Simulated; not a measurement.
# How long does r²SCAN take for SnGeH4O?

SnGeH4O has 7 atoms, and is taken here as neutral and with spin multiplicity 1. A run at the r²SCAN-D4/def2-SVP level (92 basis functions) finished in 1.8 s, on 2 threads of an Intel Xeon Platinum 8259CL (Cascade Lake). Every run below took under ten seconds.

Neighbour distances: Sn–Ge 3.00 Å, Ge–O 1.72 Å, Sn–H 1.77 to 1.78 Å, O–H 0.96 Å. No bond of normal length joins SnGeH3O and H, which come within 1.93 Å. Single points, run with an electronic-structure code. Each run used 2 threads of an Intel Xeon Platinum 8259CL (Cascade Lake).

| Method | Basis | Energy (hartree) | HOMO–LUMO gap (eV) | Wall time | Notes |
| --- | --- | --- | --- | --- | --- |
| r²SCAN-D4 | def2-SVP (92 functions) | −2368.60419 | 2.63 | 1.8 s | no search from other starts; core potential |
| HF | STO-3G (54 functions) | −8091.08463 | – | 0.66 s |  |

No cost ratio is given, since the runs differ in settings.

The r²SCAN-D4/def2-SVP run was launched with `dft run input.yaml --threads 2 --pin off --max-ram 4350MiB --events-out events.jsonl --progress --plain --runs-dir runs`.

Each time is the wall time of a single run on a host shared with other jobs, which makes it rough. The program was a development build of December 2026, and later builds may differ in speed. Unless noted, its times include a search for a lower state from other starts. Results belong to these settings; their convergence is not shown here.
